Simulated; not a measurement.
# How long does CCSD(T) take for CH3BOS?

CH3BOS has 7 atoms, and is taken here with a charge of +1 and with spin multiplicity 2. A run at the CCSD(T)/def2-TZVPP level (177 basis functions) finished in 3.0 min, on 2 threads of an Arm Neoverse V1. Every run below took under five minutes.

Neighbour distances include: C–S 1.80 Å, B–S 1.77 Å, C–O 1.19 Å, C–H 1.11 Å. Single points, run with an electronic-structure code. Settings: unrestricted. Hardware for each run: 2 threads of an Arm Neoverse V1.

| Method | Basis | Energy (hartree) | Correlation energy (hartree) | Wall time | Notes |
| --- | --- | --- | --- | --- | --- |
| PBE-D4 | def2-TZVPP (177 functions) | −537.53431 | – | 6.5 s |  |
| r²SCAN-D4 | def2-TZVPP (177 functions) | −537.76361 | – | 15 s |  |
| B3LYP-D4 | def2-TZVPP (177 functions) | −537.89308 | – | 8.0 s |  |
| PBE0-D4 | def2-TZVPP (177 functions) | −537.56081 | – | 8.5 s |  |
| ωB97M-V | def2-TZVPP (177 functions) | −537.78324 | – | 39 s |  |
| B2PLYP | def2-TZVPP (177 functions) | −537.62208 | – | 11 s | 8 frozen orbitals |
| MP2 | def2-QZVPP (331 functions) | −537.07964 | −0.64184 | 57 s | 8 frozen orbitals |
| CCSD(T) | def2-TZVPP (177 functions) | −537.09831 | −0.67813 | 3.0 min | 8 frozen orbitals |

No ratio to PBE-D4/def2-TZVPP is drawn for the higher levels, because of different settings or searches for a lower state.

The CCSD(T)/def2-TZVPP run was launched with `dft run in.yaml --threads 2 --pin off --events-out ev --progress --plain --max-ram 4352MiB`.

Times are wall-clock times, each measured once on a shared host, where other jobs can slow it. The program was a development build of December 2026, and later builds may differ in speed. Unless noted, its times include a search for a lower state from other starts. The results hold for the settings shown, and need not be converged.
